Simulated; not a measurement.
# The cost of calculations on Si3NH3

Si3NH3 (SMILES [Si]=N[SiH]=[SiH2]) has 7 atoms, and is taken here as neutral and with spin multiplicity 1. A run at the CCSD(T)/def2-TZVP level (160 basis functions) finished in 26 s, on 2 threads of an Intel Xeon Platinum 8488C (Sapphire Rapids). Every run below took under a minute.

Neighbour distances: Si–Si 2.21 Å, Si–N 1.61 to 1.69 Å, Si–H 1.48 Å. Single points, run with an electronic-structure code. Each run used 2 threads of an Intel Xeon Platinum 8488C (Sapphire Rapids).
- r²SCAN-D4 (def2-SVP, 83 functions; no search from other starts): 1.0 s; energy −924.55390 hartree, HOMO–LUMO gap 2.02 eV
- HF (STO-3G, 35 functions): 0.18 s; energy −912.17373 hartree

No ratio is drawn from the two times, since the runs differ in settings.

Another geometry was used too. Neighbour distances: Si–Si 2.20 Å, Si–N 1.59 to 1.71 Å, Si–H 1.49 to 1.50 Å. Single point, run with an electronic-structure code. Settings: def2-TZVP (160 functions). CCSD(T) (16 frozen orbitals) took 26 s on 2 threads of an Intel Xeon Platinum 8488C (Sapphire Rapids). Result: energy −923.57740 hartree, correlation energy −0.58997 hartree.

The CCSD(T)/def2-TZVP run was launched with `dft run input.yaml --threads 2 --pin off --max-ram 4350MiB --events-out events.jsonl --progress --plain --runs-dir runs`.

Times are wall-clock times, each measured once on a host shared with other jobs, which makes it rough. The times of the program are those of a development build of December 2026. Unless noted, its times include a search for a lower state from other starts. The results hold for the settings shown, and need not be converged.
